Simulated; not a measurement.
# How long does PBE0 take for Cu4B?

Cu4B has 5 atoms, and is taken here with a charge of −1 and with spin multiplicity 3, which need not be its ground state. A run at the PBE0-D4/def2-TZVPD level (229 basis functions) needed 13 s, on 4 threads of an Intel Xeon Platinum 8581C (Emerald Rapids). Every run below took under a minute.

Neighbour distances: Cu–Cu 2.35 to 2.48 Å, Cu–B 1.95 to 2.12 Å. Single points, run with an electronic-structure code. Settings: def2-TZVPD (229 functions); unrestricted; no search from other starts. Hardware for each run: 4 threads of an Intel Xeon Platinum 8581C (Emerald Rapids).

| Method | Energy (hartree) | Wall time | Notes |
| --- | --- | --- | --- |
| PBE-D4 | −6586.03766 | 5.5 s | started from an earlier run |
| r²SCAN-D4 | −6586.95833 | 13 s | started from an earlier run |
| PBE0-D4 | −6585.97517 | 13 s |  |

No ratio to PBE-D4 is drawn for r²SCAN-D4 or PBE0-D4, because of different settings or a start from an earlier run. The highest filled level lies above zero in at least one run, where the extra charge is then held only by the finite basis.

The PBE0-D4 run was launched with `dft run in.yaml --threads 4 --pin off --events-out ev --progress --plain --max-ram 4787MiB`.

Times are wall-clock times, each measured once on a shared host, where other jobs can slow it. The program was a development build of December 2026, and later builds may differ in speed. Results belong to these settings; their convergence is not shown here.
